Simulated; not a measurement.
Timings for CH3NO2Si: CAM-B3LYP and BHLYP

CH3NO2Si (SMILES N[Si](=O)C=O) has 8 atoms, and is taken here as neutral and with spin multiplicity 1. A geometry optimisation at the BHLYP-D4/def2-SVP level (89 basis functions) took 32 s, on 1 thread of an Arm Neoverse V1.

Neighbour distances at the start include: Si–O 1.51 Å, Si–N 1.69 Å, Si–C 1.92 Å, C–O 1.20 Å. Geometry optimisations, computed with an electronic-structure code. Settings: def2-SVP (89 functions).

Method        Energy (hartree)  Dipole (D)  Wall time  Hardware
BHLYP-D4      −534.20863        2.97        32 s       1 thread, Arm Neoverse V1
CAM-B3LYP-D4  −534.25266        2.93        31 s       2 threads, Intel Xeon Platinum 8488C (Sapphire Rapids)

No cost ratio is given, since the runs differ in hardware and settings.

The BHLYP-D4 run was launched with:
    dft run input.yaml --threads 1 --pin off --max-ram 2048MiB --backend cpu --events-out ev --progress --plain --runs-dir out

Each time is the wall time of a single run on a host shared with other jobs, which makes it rough. The times of the program are those of a development build of December 2026. Unless noted, its times include a search for a lower state from other starts. Results belong to these settings; their convergence is not shown here.
